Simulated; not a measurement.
# Timings for CeTe2: PBE and r²SCAN

The system is a periodic cell of composition CeTe2. A run at the r²SCAN level (24 atoms, 1×1×1 k mesh) needed 3.9 min, on 8 threads of an Intel Xeon 6975P-C (Granite Rapids).

Cell: 24 atoms, space group P4/nmm, edges of 9.105, 9.105 and 9.259 Å, angles of 90°, 31.98 Å³ per atom. Single point with forces, stress and populations, run with an electronic-structure code. Settings: plane waves to 420 eV with PAW; a 1×1×1 k mesh; spin-polarised. PBE+U (U = 5 eV on Ce) took 1.7 min on 8 threads of an Arm Neoverse V2. Result: gap 0.16 eV, pressure −0.5 GPa, net moment 8.02 μB.

Another cell: 24 atoms, space group P4/nmm, edges of 9.095, 9.095 and 9.165 Å, angles of 90°, 31.59 Å³ per atom. Single point with forces, stress and populations, run with an electronic-structure code. Settings: plane waves to 500 eV with PAW; a 1×1×1 k mesh; spin-polarised. r²SCAN took 3.9 min on 8 threads of an Intel Xeon 6975P-C (Granite Rapids). Result: gap 0.60 eV, pressure −0.6 GPa, net moment 8.00 μB.

The r²SCAN run was launched with `dft run input.yaml --threads 8 --pin off --max-ram 16384MiB --backend cpu --events-out ev --progress --plain --runs-dir out`.

Times are wall-clock times, each measured once on a shared host, where other jobs can slow it. The program was a development build of December 2026, and later builds may differ in speed. With spin, its times can include a search for a lower state. Gaps are read on the k mesh, which can miss the band edges. Some runs may not have reached the lowest state. The results hold for the settings shown, and need not be converged.
